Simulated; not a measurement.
# What PBE and PBE0 cost for B9P9H24

B9P9H24 has 42 atoms, and is taken here with a charge of +1 and with spin multiplicity 2. A run at the PBE0-D4/def2-TZVP level (756 basis functions) finished in 36 s, on one NVIDIA H100 GPU and 2 threads of an AMD EPYC 7R13 (Zen 3). Every run below took under a minute.

Neighbour distances: B–P 1.95 to 1.99 Å, P–H 1.43 Å, B–H 1.22 Å. Single points, computed with an electronic-structure code. Settings: def2-TZVP (756 functions); unrestricted; no search from other starts; density fitting. Hardware for each run: one NVIDIA H100 GPU and 2 threads of an AMD EPYC 7R13 (Zen 3).

| Method | Energy (hartree) | Wall time | Notes |
| --- | --- | --- | --- |
| PBE-D4 | −3308.72898 | 18 s | started from an earlier run |
| PBE0-D4 | −3309.06602 | 36 s |  |

No ratio is drawn from the two times, since the runs differ in settings.

The PBE0-D4 run was launched with `dft run in.yaml --threads 2 --pin off --events-out ev --progress --plain --max-ram 22528MiB --backend cuda --devices 0, --max-vram 18GiB`.

Each time is the wall time of a single run on a shared host, where other jobs can slow it. Other jobs may have used the GPU too. The program was a development build of December 2026, and later builds may differ in speed. Results belong to these settings; their convergence is not shown here.
